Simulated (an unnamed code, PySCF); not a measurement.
# How long does CCSD(T) take for C2H9O2PSi?

C2H9O2PSi (SMILES CP(=O)(O)C[SiH3]) has 15 atoms, and is taken here as neutral and with spin multiplicity 1. A run at the CCSD(T)/def2-SVP level (137 basis functions) finished in 62 s in the unnamed code, on 2 threads of an Arm Neoverse N1.

Neighbour distances include: P–O 1.51 to 1.66 Å, C–P 1.82 Å, Si–C 1.91 Å, Si–H 1.50 to 1.51 Å. Single points, run with the unnamed code. Each run used 2 threads of an Arm Neoverse N1.

| Method | Basis | Energy (hartree) | Correlation energy (hartree) | Wall time | Notes |
| --- | --- | --- | --- | --- | --- |
| MP2 | def2-TZVPP (334 functions) | −861.69387 | −1.11780 | 26 s | 14 frozen orbitals |
| CCSD(T) | def2-SVP (137 functions) | −861.02207 | −0.97385 | 62 s | 14 frozen orbitals |

No ratio is drawn from the two times, since the runs differ in settings.

Another geometry was used too. Neighbour distances include: P–O 1.47 to 1.62 Å, C–P 1.82 to 1.83 Å, Si–C 1.90 Å, Si–H 1.46 to 1.47 Å. NMR calculation with field gradients, computed with PySCF 2.14.0 (with in-house routines). Settings: pcSseg-1 (161 functions); density fitting; PBE0. Result: mean C shielding 166.9 ppm, mean H shielding 29.40 ppm, HOMO–LUMO gap 8.54 eV.

Neighbour distances include: P–O 1.47 to 1.62 Å, C–P 1.82 to 1.83 Å, Si–C 1.90 Å, Si–H 1.46 to 1.47 Å. Single point, run with the unnamed code. Settings: def2-SVP (137 functions); no search from other starts. r²SCAN-D4 took 5.7 s on 2 threads of an Arm Neoverse N1. Result: energy −862.42621 hartree.

The CCSD(T)/def2-SVP run was launched with `dft run input.yaml --threads 2 --pin off --max-ram 5220MiB --events-out events.jsonl --progress --plain --runs-dir runs`.

Each time is the wall time of a single run on a host shared with other jobs, which makes it rough. The unnamed code was a development build of December 2026, and later builds may differ in speed. Unless noted, its times include a search for a lower state from other starts. The results hold for the settings shown, and need not be converged.
